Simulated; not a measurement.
# How long does CCSD(T) take for GaH2Te?

GaH2Te has 4 atoms, and is taken here as neutral and with spin multiplicity 2. A run at the CCSD(T)/def2-TZVPP level (126 basis functions) needed 73 s, on 2 threads of an Arm Neoverse V1. Every run below took under five minutes.

Neighbour distances: Ga–Te 2.55 Å, Te–H 1.66 Å, Ga–H 1.60 Å. Single points, run with an electronic-structure code. Settings: def2-TZVPP (126 functions); unrestricted; core potential. Hardware for each run: 2 threads of an Arm Neoverse V1.
- PBE-D4: 2.3 s; energy −2193.76918 hartree
- r²SCAN-D4: 5.5 s; energy −2194.16249 hartree
- B3LYP-D4: 3.0 s; energy −2194.21629 hartree
- PBE0-D4: 3.2 s; energy −2193.82659 hartree
- ωB97M-V: 13 s; energy −2193.92489 hartree
- CCSD(T) (13 frozen orbitals): 73 s; energy −2192.09252 hartree, correlation energy −0.67574 hartree

No ratio to PBE-D4 is drawn for the higher levels, because of different settings or searches for a lower state.

The CCSD(T) run was launched with `dft run in.yaml --threads 2 --pin off --events-out ev --progress --plain --max-ram 4352MiB`.

Times are wall-clock times, each measured once on a host shared with other jobs, which makes it rough. The times of the program are those of a development build of December 2026. Unless noted, its times include a search for a lower state from other starts. Results belong to these settings; their convergence is not shown here.
